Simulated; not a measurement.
# Timings for C6H9BO: HF and r²SCAN

C6H9BO (SMILES C=CC1COBC1=C) has 17 atoms, and is taken here as neutral and with spin multiplicity 1. A run at the r²SCAN-D4/def2-SVP level (157 basis functions) needed 2.1 s, on 4 threads of an Arm Neoverse V1.

Neighbour distances include: C–O 1.42 Å, B–O 1.33 Å, C–C 1.32 to 1.54 Å, B–C 1.57 Å. Single points, computed with an electronic-structure code. Hardware for each run: 4 threads of an Arm Neoverse V1.

| Method | Basis | Energy (hartree) | Wall time | Notes |
| --- | --- | --- | --- | --- |
| r²SCAN-D4 | def2-SVP (157 functions) | −333.66885 | 2.1 s | no search from other starts |
| HF | STO-3G (49 functions) | −327.88445 | 0.22 s |  |

No ratio is drawn from the two times, since the runs differ in settings.

The r²SCAN-D4/def2-SVP run was launched with `dft run input.yaml --threads 4 --pin off --max-ram 7830MiB --events-out events.jsonl --progress --plain --runs-dir runs`.

Each time is the wall time of a single run on a shared host, where other jobs can slow it. The program was a development build of December 2026, and later builds may differ in speed. Unless noted, its times include a search for a lower state from other starts. The results hold for the settings shown, and need not be converged.
